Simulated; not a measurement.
# What PBE and PBE0 cost for C2H7BO

C2H7BO has 11 atoms, and is taken here with a charge of −1 and with spin multiplicity 2. A run at the PBE0-D4/def2-TZVPD level (214 basis functions) took 32 s, on 2 threads of an AMD EPYC 7R13 (Zen 3), building on an earlier run.

Neighbour distances include: C–O 1.43 Å, B–O 1.34 Å, C–C 1.51 Å, C–H 1.10 to 1.11 Å. Single points, run with an electronic-structure code. Settings: def2-TZVPD (214 functions); unrestricted; no search from other starts; started from an earlier run. Each one ran with 2 threads of an AMD EPYC 7R13 (Zen 3).
- PBE-D4: 13 s; energy −180.32222 hartree
- r²SCAN-D4: 19 s; energy −180.44593 hartree
- PBE0-D4: 32 s; energy −180.33907 hartree

No ratio to PBE-D4 is drawn for r²SCAN-D4 or PBE0-D4, because of a start from an earlier run. The highest filled level lies above zero in at least one run, where the extra charge is then held only by the finite basis.

The PBE0-D4 run was launched with `dft run in.yaml --threads 2 --pin off --events-out ev --progress --plain --max-ram 32768MiB --backend cpu`.

Each time is the wall time of a single run on a host shared with other jobs, which makes it rough. The program was a development build of December 2026, and later builds may differ in speed. The results hold for the settings shown, and need not be converged.
